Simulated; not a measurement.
# The cost of calculations on Li3PS4

Li3PS4 has 8 atoms, and is taken here as neutral and with spin multiplicity 3, which need not be its ground state. A run at the PBE0-D4/def2-TZVP level (227 basis functions) finished in 30 s, on 4 threads of an Arm Neoverse N1.

Neighbour distances include: S–S 2.15 Å, P–S 2.11 to 2.41 Å, Li–S 2.35 to 2.59 Å, Li–P 2.78 Å. Single points, computed with an electronic-structure code. Settings: def2-TZVP (227 functions); unrestricted; no search from other starts. Each run used 4 threads of an Arm Neoverse N1.

| Method | Energy (hartree) | Wall time | Notes |
| --- | --- | --- | --- |
| PBE-D4 | −1956.07580 | 14 s | started from an earlier run |
| r²SCAN-D4 | −1956.81868 | 32 s | started from an earlier run |
| PBE0-D4 | −1956.22639 | 30 s |  |

No ratio to PBE-D4 is drawn for r²SCAN-D4 or PBE0-D4, because of different settings or a start from an earlier run.

The PBE0-D4 run was launched with `dft run in.yaml --threads 4 --pin off --events-out ev --progress --plain --max-ram 8704MiB`.

Times are wall-clock times, each measured once on a host shared with other jobs, which makes it rough. The program was a development build of December 2026, and later builds may differ in speed. Results belong to these settings; their convergence is not shown here.
